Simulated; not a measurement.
# C6H13F at 3 levels of theory: results, times and hardware

C6H13F (SMILES CC(F)C(C)(C)C) has 20 atoms, and is taken here as neutral and with spin multiplicity 1. A run at the CCSD(T)/def2-SVP level (163 basis functions) finished in 63 s, on 4 threads of an Arm Neoverse V1.

Neighbour distances: C–F 1.39 Å, C–C 1.51 to 1.54 Å, C–H 1.10 to 1.11 Å. Single points, run with an electronic-structure code. Hardware for each run: 4 threads of an Arm Neoverse V1.

| Method | Basis | Energy (hartree) | Correlation energy (hartree) | Wall time | Notes |
| --- | --- | --- | --- | --- | --- |
| MP2 | def2-TZVPP (399 functions) | −335.66412 | −1.31167 | 13 s | 7 frozen orbitals |
| CCSD(T) | def2-SVP (163 functions) | −335.14664 | −1.17145 | 63 s | 7 frozen orbitals |

No cost ratio is given, since the runs differ in settings.

Another geometry was used too. Neighbour distances: C–F 1.39 Å, C–C 1.52 to 1.54 Å, C–H 1.08 to 1.10 Å. Single point, computed with an electronic-structure code. Settings: def2-SVP (163 functions); no search from other starts. r²SCAN-D4 took 2.3 s on 4 threads of an Arm Neoverse V1. Result: energy −335.87687 hartree.

The CCSD(T)/def2-SVP run was launched with `dft run input.yaml --threads 4 --pin off --max-ram 7830MiB --events-out events.jsonl --progress --plain --runs-dir runs`.

Times are wall-clock times, each measured once on a host shared with other jobs, which makes it rough. The program was a development build of December 2026, and later builds may differ in speed. Unless noted, its times include a search for a lower state from other starts. The results hold for the settings shown, and need not be converged.
